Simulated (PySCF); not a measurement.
# What PBE and PBE0 cost for CBeCl4

CBeCl4 has 6 atoms, and is taken here with a charge of +2 and with spin multiplicity 1. A run at the PBE0-D3(BJ)/def2-TZVP level (198 basis functions) finished in 17 s in PySCF, on 1 thread of an Arm Neoverse V1. Every run below took under a minute.

Neighbour distances: C–Cl 1.65 Å, Be–Cl 1.76 Å. No bond of normal length joins BeCl and CCl3, which come within 103.68 Å. Single points, run with PySCF 2.14.0 (with in-house routines). Settings: def2-TZVP (198 functions); density fitting. Hardware for each run: 1 thread of an Arm Neoverse V1.

| Method | Energy (hartree) | HOMO–LUMO gap (eV) | Wall time | Notes |
| --- | --- | --- | --- | --- |
| PBE-D3(BJ) | −1892.23412 | 2.52 | 9.8 s |  |
| M06-L | −1893.03094 | 3.55 | 15 s |  |
| BHandHLYP | −1893.00615 | 6.57 | 7.5 s |  |
| CAM-B3LYP-D3(BJ) | −1893.05602 | 6.87 | 9.5 s |  |
| PBE0-D3(BJ) | −1892.37238 | 4.87 | 17 s | also fields on a grid |

With matching settings and hardware, CAM-B3LYP-D3(BJ) took about as long as PBE-D3(BJ). No ratio to PBE-D3(BJ) is drawn for M06-L or PBE0-D3(BJ), since the runs differ in settings.

Times are wall-clock times, each measured once on a host shared with other jobs, which makes it rough. Results belong to these settings; their convergence is not shown here.
